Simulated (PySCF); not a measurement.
# The cost of calculations on C5H17ClF2O5Si5

C5H17ClF2O5Si5 (SMILES C[SiH]1O[Si](C)(F)O[SiH](Cl)O[Si](C)(C)O[Si](C)(F)O1) has 35 atoms, and is taken here as neutral and with spin multiplicity 1. An NMR calculation at the PBE0/6-31G* level (310 basis functions) finished in 3.4 min in PySCF, on 1 thread of an Intel Xeon Platinum 8488C (Sapphire Rapids). Every run below took under five minutes.

Neighbour distances include: Si–Cl 1.98 Å, Si–F 1.61 Å, Si–O 1.61 to 1.64 Å, Si–C 1.88 to 1.90 Å. NMR calculations, run with PySCF 2.14.0 (with in-house routines). Settings: 6-31G* (310 functions); density fitting. Each run used 1 thread of an Intel Xeon Platinum 8488C (Sapphire Rapids).

| Method | Mean C shielding (ppm) | Mean H shielding (ppm) | HOMO–LUMO gap (eV) | Wall time |
| --- | --- | --- | --- | --- |
| HCTH407 | 191.1 | 31.63 | 7.36 | 4.6 min |
| PBE0 | 195.4 | 31.61 | 9.48 | 3.4 min |

No cost ratio is given, since the runs differ in settings.

Times are wall-clock times, each measured once on a shared host, where other jobs can slow it. Results belong to these settings; their convergence is not shown here.
